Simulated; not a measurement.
How long does CCSD(T) take for Na4Te2?

Na4Te2 has 6 atoms, and is taken here as neutral and with spin multiplicity 1. A run at the CCSD(T)/def2-SVP level (112 basis functions) took 21 s, on 4 threads of an Arm Neoverse V2, building on an earlier run.

Neighbour distances: Te–Te 2.88 Å, Na–Te 2.93 to 2.98 Å, Na–Na 3.31 to 3.39 Å. Single points, computed with an electronic-structure code. Settings: no search from other starts. Hardware for each run: 4 threads of an Arm Neoverse V2.

Method     Basis                      Energy (hartree)  Correlation energy (hartree)  HOMO–LUMO gap (eV)  Dipole (D)  Wall time  Notes
BLYP-D4    def2-TZVP (228 functions)  −1185.30038       –                             1.29                –           4.0 s      core potential; started from an earlier run
PBE-D4     def2-TZVP (228 functions)  −1184.92423       –                             1.33                6.79        4.1 s      core potential; started from an earlier run; also forces
r²SCAN-D4  def2-TZVP (228 functions)  −1185.47827       –                             1.49                –           7.5 s      core potential; started from an earlier run
HF         STO-3G (90 functions)      −13733.51568      –                             4.42                –           0.75 s
BHLYP-D4   def2-TZVP (228 functions)  −1185.25647       –                             3.38                –           8.0 s      core potential; started from an earlier run
PBE0-D4    def2-TZVP (228 functions)  −1185.01673       –                             2.50                –           6.5 s      core potential; started from an earlier run
B2PLYP     def2-TZVP (228 functions)  −1184.76040       –                             –                   –           9.5 s      12 frozen orbitals; core potential; started from an earlier run
MP2        def2-TZVP (228 functions)  −1183.20976       −1.61934                      –                   –           6.0 s      12 frozen orbitals; core potential; started from an earlier run
CCSD(T)    def2-SVP (112 functions)   −1181.64497       −0.30647                      –                   –           21 s       12 frozen orbitals; core potential; started from an earlier run

No ratio to PBE-D4/def2-TZVP is drawn for the higher levels, since the runs differ in settings.

The CCSD(T)/def2-SVP run was launched with:
    dft run in.yaml --threads 4 --pin off --events-out ev --progress --plain --max-ram 4787MiB

Times are wall-clock times, each measured once on a shared host, where other jobs can slow it. The times of the program are those of a development build of December 2026. Results belong to these settings; their convergence is not shown here.
